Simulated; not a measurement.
# What PBE and PBE0 cost for BaSe2

BaSe2 has 3 atoms, and is taken here as neutral and with spin multiplicity 1. A run at the PBE0-D4/def2-TZVPD level (154 basis functions) needed 4.2 s, on 4 threads of an Arm Neoverse N1, building on an earlier run.

Neighbour distances: Ba–Se 2.85 Å. Single points, run with an electronic-structure code. Settings: def2-TZVPD (154 functions); no search from other starts; core potential; started from an earlier run. Each run used 4 threads of an Arm Neoverse N1.
- PBE-D4: 3.0 s; energy −4827.93914 hartree
- r²SCAN-D4: 6.0 s; energy −4828.61991 hartree, HOMO–LUMO gap 0.07 eV
- PBE0-D4: 4.2 s; energy −4828.05225 hartree, HOMO–LUMO gap 1.44 eV

No ratio to PBE-D4 is drawn for r²SCAN-D4 or PBE0-D4, because of a start from an earlier run.

The PBE0-D4 run was launched with `dft run in.yaml --threads 4 --pin off --events-out ev --progress --plain --max-ram 3916MiB`.

Times are wall-clock times, each measured once on a host shared with other jobs, which makes it rough. The program was a development build of December 2026, and later builds may differ in speed. The results hold for the settings shown, and need not be converged.
